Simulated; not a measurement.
# The cost of calculations on B4F2

B4F2 has 6 atoms, and is taken here with a charge of −1 and with spin multiplicity 2. A run at the PBE0-D4/def2-TZVPD level (228 basis functions) needed 5.5 s, on 4 threads of an Arm Neoverse V2, building on an earlier run.

Neighbour distances: B–F 1.31 Å, B–B 1.53 to 1.76 Å. Single points, run with an electronic-structure code. Settings: def2-TZVPD (228 functions); unrestricted; no search from other starts; started from an earlier run. Hardware for each run: 4 threads of an Arm Neoverse V2.
- PBE-D4: 3.8 s; energy −298.90112 hartree
- r²SCAN-D4: 7.5 s; energy −299.09606 hartree
- PBE0-D4: 5.5 s; energy −298.91134 hartree

No ratio to PBE-D4 is drawn for r²SCAN-D4 or PBE0-D4, because of a start from an earlier run. The highest filled level lies above zero in at least one run, where the extra charge is then held only by the finite basis.

The PBE0-D4 run was launched with `dft run in.yaml --threads 4 --pin off --events-out ev --progress --plain --max-ram 3916MiB`.

Each time is the wall time of a single run on a shared host, where other jobs can slow it. The program was a development build of December 2026, and later builds may differ in speed. Results belong to these settings; their convergence is not shown here.
